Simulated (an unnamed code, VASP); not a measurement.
Sn24HO47: PBEsol and HSE06

The system is a supercell of composition Sn24HO47 with a charge of −1 per cell. A run at the HSE06 level (72 atoms, 1×1×1 shifted k mesh) took 18 s in the unnamed code, on one NVIDIA GB200 GPU and 8 threads of an Arm Neoverse V2.

Cell: 72 atoms, edges of 9.538, 9.538 and 9.636 Å, angles of 90°, 12.18 Å³ per atom. Single point with forces, populations and analysis of states, computed with the unnamed code. Settings: plane waves to 420 eV with PAW; a 1×1×1 shifted k mesh; no spin polarisation; symmetry off. HSE06 took 18 s on one NVIDIA GB200 GPU and 8 threads of an Arm Neoverse V2. Result: gap 1.02 eV, largest force 0.231 eV/Å.

At one k point in this cell, the results of HSE06 may be off.

The cell is the same as above. Single point with forces, stress and fields on a grid, computed with VASP 6.6.1. Settings: plane waves to 520 eV with PAW (H, O, Sn_d); a 1×1×1 shifted k mesh; no spin polarisation; symmetry off. PBEsol result: largest force 0.155 eV/Å.

The HSE06 run was launched with:
    dft run in.yaml --threads 8 --pin off --max-ram 118750MiB --runs-dir r --events-out ev --progress --plain --backend cuda --devices 0, --max-vram 170GiB

Each time is the wall time of a single run on a shared host, where other jobs can slow it. Other jobs may have used the GPU too. The times of the unnamed code are those of a development build of December 2026. Gaps lie between the cell's highest filled and lowest empty level on the k mesh. Results belong to these settings; their convergence is not shown here.
